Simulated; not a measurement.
# The cost of calculations on CHAlFO2

CHAlFO2 (SMILES O=[C]1[O][AlH-]1[F]) has 6 atoms, and is taken here with a charge of −1 and with spin multiplicity 1. A run at the CCSD(T)/def2-SVPD level (121 basis functions) took 27 s, on 2 threads of an Intel Xeon at 2.5 GHz (Skylake/Cascade Lake).

Neighbour distances include: Al–F 1.74 Å, Al–O 1.87 Å, Al–C 1.96 Å, C–O 1.23 to 1.37 Å. Single points, computed with an electronic-structure code. Each one ran with 2 threads of an Intel Xeon at 2.5 GHz (Skylake/Cascade Lake).

| Method | Basis | Energy (hartree) | Correlation energy (hartree) | HOMO–LUMO gap (eV) | Wall time | Notes |
| --- | --- | --- | --- | --- | --- | --- |
| PBE0 | def2-TZVPD (209 functions) | −531.31830 | – | 4.94 | 14 s | also forces |
| MP2 | def2-TZVPPD (222 functions) | −530.77927 | −0.97145 | – | 12 s | 9 frozen orbitals |
| CCSD(T) | def2-SVPD (121 functions) | −530.21865 | −0.83099 | – | 27 s | 9 frozen orbitals |

No ratio to PBE0/def2-TZVPD is drawn for MP2/def2-TZVPPD or CCSD(T)/def2-SVPD, since the runs differ in settings.

Another geometry was used too. Neighbour distances include: Al–F 1.69 Å, Al–O 1.78 Å, Al–C 1.93 Å, C–O 1.21 to 1.42 Å. Single point, computed with an electronic-structure code. Settings: def2-SVPD (121 functions); no search from other starts. r²SCAN-D4 took 3.6 s on 2 threads of an Intel Xeon at 2.5 GHz (Skylake/Cascade Lake). Result: energy −531.15976 hartree, HOMO–LUMO gap 4.09 eV.

The CCSD(T)/def2-SVPD run was launched with `dft run input.yaml --threads 2 --pin off --max-ram 4350MiB --events-out events.jsonl --progress --plain --runs-dir runs`.

Times are wall-clock times, each measured once on a host shared with other jobs, which makes it rough. The times of the program are those of a development build of December 2026. Unless noted, its times include a search for a lower state from other starts. The results hold for the settings shown, and need not be converged.
